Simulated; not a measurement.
# What HF and r²SCAN cost for BGePH2F

BGePH2F has 6 atoms, and is taken here with a charge of +1 and with spin multiplicity 1. A run at the r²SCAN-D4/def2-SVP level (88 basis functions) finished in 4.8 s, on 2 threads of an Intel Xeon at 2.5 GHz (Skylake/Cascade Lake). Every run below took under ten seconds.

Neighbour distances include: Ge–P 2.54 Å, Ge–F 1.75 Å, B–P 1.71 Å, P–H 1.39 Å. Single points, run with an electronic-structure code. Each one ran with 2 threads of an Intel Xeon at 2.5 GHz (Skylake/Cascade Lake).

| Method | Basis | Energy (hartree) | Wall time | Notes |
| --- | --- | --- | --- | --- |
| r²SCAN-D4 | def2-SVP (88 functions) | −2543.38493 | 4.8 s | no search from other starts |
| HF | STO-3G (39 functions) | −2511.99067 | 1.4 s |  |

No ratio is drawn from the two times, since the runs differ in settings.

The r²SCAN-D4/def2-SVP run was launched with `dft run input.yaml --threads 2 --pin off --max-ram 4350MiB --events-out events.jsonl --progress --plain --runs-dir runs`.

Each time is the wall time of a single run on a shared host, where other jobs can slow it. The times of the program are those of a development build of December 2026. Unless noted, its times include a search for a lower state from other starts. The results hold for the settings shown, and need not be converged.
